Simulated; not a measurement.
# Timings for CHClGaSi: HF and r²SCAN

CHClGaSi (SMILES [CH]1[Si][Ga]<-[Cl]1) has 5 atoms, and is taken here as neutral and with spin multiplicity 2. A run at the r²SCAN-D4/def2-SVP level (87 basis functions) finished in 3.3 s, on 1 thread of an Intel Xeon 6975P-C (Granite Rapids). Every run below took under ten seconds.

Neighbour distances include: Ga–Cl 2.55 Å, Ga–Si 2.64 Å, C–Cl 1.82 Å, Si–C 1.78 Å. Single points, run with an electronic-structure code. Settings: unrestricted. Each one ran with 1 thread of an Intel Xeon 6975P-C (Granite Rapids).

| Method | Basis | Energy (hartree) | Wall time | Notes |
| --- | --- | --- | --- | --- |
| r²SCAN-D4 | def2-SVP (87 functions) | −2712.57265 | 3.3 s | no search from other starts |
| HF | STO-3G (42 functions) | −2679.06067 | 7.2 s |  |

No cost ratio is given, since the runs differ in settings. ⟨S²⟩ of the unrestricted determinant reaches 1.81, against 0.75 for a pure spin state.

The r²SCAN-D4/def2-SVP run was launched with `dft run input.yaml --threads 1 --pin off --max-ram 2610MiB --events-out events.jsonl --progress --plain --runs-dir runs`.

Each time is the wall time of a single run on a host shared with other jobs, which makes it rough. The times of the program are those of a development build of December 2026. Unless noted, its times include a search for a lower state from other starts. The results hold for the settings shown, and need not be converged.
